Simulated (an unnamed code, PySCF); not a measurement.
# What r²SCAN cost for C3H9BrSi2

C3H9BrSi2 (SMILES C=C[SiH2]C[SiH2]Br) has 15 atoms, and is taken here as neutral and with spin multiplicity 1. A TDDFT calculation at the PBE0/def2-SVPD level (221 basis functions) finished in PySCF, on 1 thread of an Arm Neoverse V1.

Neighbour distances include: Si–Br 2.22 Å, Si–C 1.89 to 1.92 Å, C–C 1.32 Å, Si–H 1.46 to 1.47 Å. Single points, run with the unnamed code. Each run used 4 threads of an Arm Neoverse V1.

| Method | Basis | Energy (hartree) | Wall time | Notes |
| --- | --- | --- | --- | --- |
| r²SCAN-D4 | def2-SVP (155 functions) | −3272.18913 | 2.6 s | no search from other starts |
| HF | STO-3G (60 functions) | −3233.37441 | 0.28 s |  |

No cost ratio is given, since the runs differ in settings.

Another geometry was used too. Neighbour distances include: Si–Br 2.22 Å, Si–C 1.88 to 1.92 Å, C–C 1.32 Å, Si–H 1.46 to 1.47 Å. TDDFT calculation with polarisability and fields on a grid, computed with PySCF 2.14.0 (with in-house routines). Settings: def2-SVPD (221 functions); density fitting; PBE0 (6 singlets and 2 triplets) on 1 thread of an Arm Neoverse V1. Result: lowest singlet excitation 6.58 eV, HOMO–LUMO gap 7.46 eV.

The r²SCAN-D4/def2-SVP run was launched with `dft run input.yaml --threads 4 --pin off --max-ram 7830MiB --events-out events.jsonl --progress --plain --runs-dir runs`.

Times are wall-clock times, each measured once on a shared host, where other jobs can slow it. The unnamed code was a development build of December 2026, and later builds may differ in speed. Unless noted, its times include a search for a lower state from other starts. Results belong to these settings; their convergence is not shown here.
